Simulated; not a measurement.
# How long does r²SCAN take for TaSn2?

The system is a crystal of composition TaSn2. A run at the r²SCAN level (3 atoms, 14×14×14 k mesh) needed 38 s, on 1 thread of an Intel Xeon Platinum 8259CL (Cascade Lake). Every run below took under five minutes.

Cell: 3 atoms, space group I4/mmm, edges of 5.349 Å, angles of 139.8°, 139.8° and 58.1°, 21.03 Å³ per atom. Single points with forces and stress, run with an electronic-structure code. Settings: a 14×14×14 k mesh; no spin polarisation. Hardware for each run: 1 thread of an Intel Xeon Platinum 8259CL (Cascade Lake).

| Method | Basis | Gap (eV) | Pressure (GPa) | Largest force (eV/Å) | Wall time | Notes |
| --- | --- | --- | --- | --- | --- | --- |
| PBE | PAW, 420 eV | none | 0.0 | 0.003 | 87 s | also bands on a path, DOS, Bader charges, populations and fields on a grid |
| r²SCAN | PAW, 500 eV | none | −2.8 | 0.034 | 38 s |  |

No ratio is drawn from the two times, since the runs differ in settings.

The r²SCAN run was launched with `dft run input.yaml --threads 1 --pin off --max-ram 2560MiB --backend cpu --events-out ev --progress --plain --runs-dir out`.

Each time is the wall time of a single run on a host shared with other jobs, which makes it rough. The times of the program are those of a development build of December 2026. Results belong to these settings; their convergence is not shown here.
